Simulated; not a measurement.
# WH5O2F at 2 levels of theory: results, times and hardware

WH5O2F has 9 atoms, and is taken here as neutral and with spin multiplicity 1. A geometry optimisation at the r²SCANh/def2-SVP level (99 basis functions) needed 50 s, on 2 threads of an Arm Neoverse V1. Every run below took under a minute.

Neighbour distances at the start: W–F 1.85 Å, W–O 1.83 Å, W–H 1.67 to 1.68 Å, O–H 0.96 to 0.98 Å. No bond of normal length joins WH3OF and H2O, which come within 2.22 Å. Geometry optimisation, run with an electronic-structure code. Settings: def2-SVP (99 functions); core potential. r²SCANh took 50 s on 2 threads of an Arm Neoverse V1. Result: energy −320.09618 hartree, dipole 5.57 D.

Neighbour distances at the start: W–F 1.85 Å, W–O 1.84 Å, W–H 1.70 Å, O–H 0.98 to 0.99 Å. No bond of normal length joins WH3OF and H2O, which come within 2.14 Å. Geometry optimisation, computed with an electronic-structure code. Settings: def2-SVP (99 functions); core potential. PBE took 35 s on 2 threads of an Arm Neoverse V1. Result: energy −320.00279 hartree, dipole 2.64 D.

The r²SCANh run was launched with `dft run input.yaml --threads 2 --pin off --max-ram 3072MiB --backend cpu --events-out ev --progress --plain --runs-dir out`.

Each time is the wall time of a single run on a host shared with other jobs, which makes it rough. The times of the program are those of a development build of December 2026. Unless noted, its times include a search for a lower state from other starts. The results hold for the settings shown, and need not be converged.
